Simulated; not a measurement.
# How long does CCSD(T) take for GaNSeF2?

GaNSeF2 (SMILES [F][Ga-]1([F])[N]=[Se+]1) has 5 atoms, and is taken here as neutral and with spin multiplicity 1. A run at the CCSD(T)/def2-SVP level (106 basis functions) finished in 24 s, on 2 threads of an Arm Neoverse V2.

Neighbour distances: Ga–Se 2.78 Å, N–Se 1.77 Å, Ga–F 1.76 Å, Ga–N 1.92 Å. Single points, computed with an electronic-structure code. Each run used 2 threads of an Arm Neoverse V2.

| Method | Basis | Energy (hartree) | Correlation energy (hartree) | HOMO–LUMO gap (eV) | Dipole (D) | Wall time | Notes |
| --- | --- | --- | --- | --- | --- | --- | --- |
| PBE0 | def2-TZVPD (228 functions) | −4580.19128 | – | 2.19 | 2.29 | 15 s | also forces |
| MP2 | def2-TZVPP (189 functions) | −4577.73812 | −1.19739 | – | – | 15 s | 21 frozen orbitals |
| CCSD(T) | def2-SVP (106 functions) | −4576.67361 | −1.00889 | – | – | 24 s | 21 frozen orbitals |

No ratio to PBE0/def2-TZVPD is drawn for MP2/def2-TZVPP or CCSD(T)/def2-SVP, since the runs differ in settings.

The CCSD(T)/def2-SVP run was launched with `dft run input.yaml --threads 2 --pin off --max-ram 4350MiB --events-out events.jsonl --progress --plain --runs-dir runs`.

Each time is the wall time of a single run on a shared host, where other jobs can slow it. The times of the program are those of a development build of December 2026. Unless noted, its times include a search for a lower state from other starts. The results hold for the settings shown, and need not be converged.
